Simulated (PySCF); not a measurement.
# C2H11AsB2 at 2 levels of theory: results, times and hardware

C2H11AsB2 (SMILES CB(C)[BH2-][AsH3+]) has 16 atoms, and is taken here as neutral and with spin multiplicity 1. A TDDFT calculation at the PBE0/def2-SVPD level (206 basis functions) took 54 s in PySCF, on 1 thread of an Arm Neoverse N1.

Neighbour distances include: B–As 2.14 Å, B–C 1.58 to 1.59 Å, B–B 1.67 Å, As–H 1.49 Å. TDDFT calculations with polarisability, run with PySCF 2.14.0 (with in-house routines). Settings: density fitting. Each one ran with 1 thread of an Arm Neoverse N1.
- B97-2 (pcseg-1, 138 functions; 1 singlet and 5 triplets): 26 s; lowest singlet excitation 5.35 eV, HOMO–LUMO gap 6.83 eV
- PBE0 (def2-SVPD, 206 functions; 6 singlets and 2 triplets): 54 s; lowest singlet excitation 5.25 eV, HOMO–LUMO gap 7.00 eV

No cost ratio is given, since the runs differ in settings.

Each time is the wall time of a single run on a shared host, where other jobs can slow it. The results hold for the settings shown, and need not be converged.
